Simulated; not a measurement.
# Timings for Cd16Si16P32O: PBEsol and HSE06

The system is a supercell of composition Cd16Si16P32O with a charge of −1 per cell. A run at the HSE06 level (65 atoms, 1×1×1 shifted k mesh) took 42 s, on one NVIDIA GB200 GPU and 8 threads of an Arm Neoverse V2. Every run below took under a minute.

Cell: 65 atoms, edges of 11.289, 11.289 and 10.501 Å, angles of 90°, 20.59 Å³ per atom. Single point with forces, populations and analysis of states, computed with an electronic-structure code. Settings: plane waves to 420 eV with PAW; a 1×1×1 shifted k mesh; spin-polarised; symmetry off. HSE06 took 42 s on one NVIDIA GB200 GPU and 8 threads of an Arm Neoverse V2. Result: gap 0.47 eV, largest force 0.611 eV/Å, net moment 1.00 μB.

At one k point in this cell, the results of HSE06 may be off. The forces show that the atoms are well away from equilibrium.

Starting cell: 65 atoms, edges of 11.289, 11.289 and 10.501 Å, angles of 90°, 20.59 Å³ per atom. Its atoms' positions may differ from those above. Relaxation of the atoms, computed with an electronic-structure code. Further output: populations. Settings: plane waves to 420 eV with PAW; a 1×1×1 shifted k mesh; spin-polarised; symmetry off. PBEsol took 11 s on one NVIDIA GB200 GPU and 8 threads of an Arm Neoverse V2. Result: gap 0.11 eV, net moment 0.99 μB.

The HSE06 run was launched with `dft run in.yaml --threads 8 --pin off --max-ram 118750MiB --runs-dir r --events-out ev --progress --plain --backend cuda --devices 0, --max-vram 170GiB`.

Each time is the wall time of a single run on a host shared with other jobs, which makes it rough. Other jobs may have used the GPU too. The program was a development build of December 2026, and later builds may differ in speed. With spin, its times can include a search for a lower state. Gaps lie between the cell's highest filled and lowest empty level on the k mesh. The results hold for the settings shown, and need not be converged.
